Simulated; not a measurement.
# What PBE and CCSD(T) cost for Si2H6SO2

Si2H6SO2 (SMILES O[SiH2]O[SiH2]S) has 11 atoms, and is taken here as neutral and with spin multiplicity 1. A run at the CCSD(T)/def2-TZVPP level (272 basis functions) needed 2.2 min, on 4 threads of an Intel Xeon Platinum 8375C (Ice Lake). Every run below took under five minutes.

Neighbour distances include: Si–S 2.14 Å, Si–O 1.63 to 1.64 Å, S–H 1.34 Å, Si–H 1.48 to 1.49 Å. Single points, computed with an electronic-structure code. Each run used 4 threads of an Intel Xeon Platinum 8375C (Ice Lake).

| Method | Basis | Energy (hartree) | Correlation energy (hartree) | HOMO–LUMO gap (eV) | Dipole (D) | Wall time | Notes |
| --- | --- | --- | --- | --- | --- | --- | --- |
| PBE-D4 | def2-TZVPP (272 functions) | −1130.87528 | – | 5.90 | 0.88 | 4.1 s | also forces |
| r²SCAN-D4 | def2-TZVPP (272 functions) | −1131.36096 | – | 6.56 | 0.86 | 4.6 s | also forces |
| B3LYP-D4 | def2-TZVPP (272 functions) | −1131.59149 | – | 7.51 | 0.90 | 5.5 s | also forces |
| PBE0-D4 | def2-TZVPP (272 functions) | −1130.97005 | – | 8.05 | – | 3.4 s |  |
| ωB97X-V | def2-TZVPP (272 functions) | −1131.30927 | – | 12.46 | – | 9.5 s |  |
| B2PLYP | def2-TZVPP (272 functions) | −1131.04851 | – | – | – | 7.5 s | 17 frozen orbitals |
| MP2 | def2-QZVPP (504 functions) | −1129.92140 | −0.97116 | – | – | 25 s | 17 frozen orbitals |
| CCSD(T) | def2-TZVPP (272 functions) | −1129.89349 | −0.98122 | – | – | 2.2 min | 17 frozen orbitals |

With matching settings and hardware, r²SCAN-D4/def2-TZVPP took about 1.1 times as long as PBE-D4/def2-TZVPP, and B3LYP-D4/def2-TZVPP about 1.3 times. No ratio to PBE-D4/def2-TZVPP is drawn for the other higher levels, since the runs differ in settings.

The CCSD(T)/def2-TZVPP run was launched with `dft run in.yaml --threads 4 --pin off --events-out ev --progress --plain --max-ram 10444MiB`.

Each time is the wall time of a single run on a shared host, where other jobs can slow it. The times of the program are those of a development build of December 2026. Unless noted, its times include a search for a lower state from other starts. The results hold for the settings shown, and need not be converged.
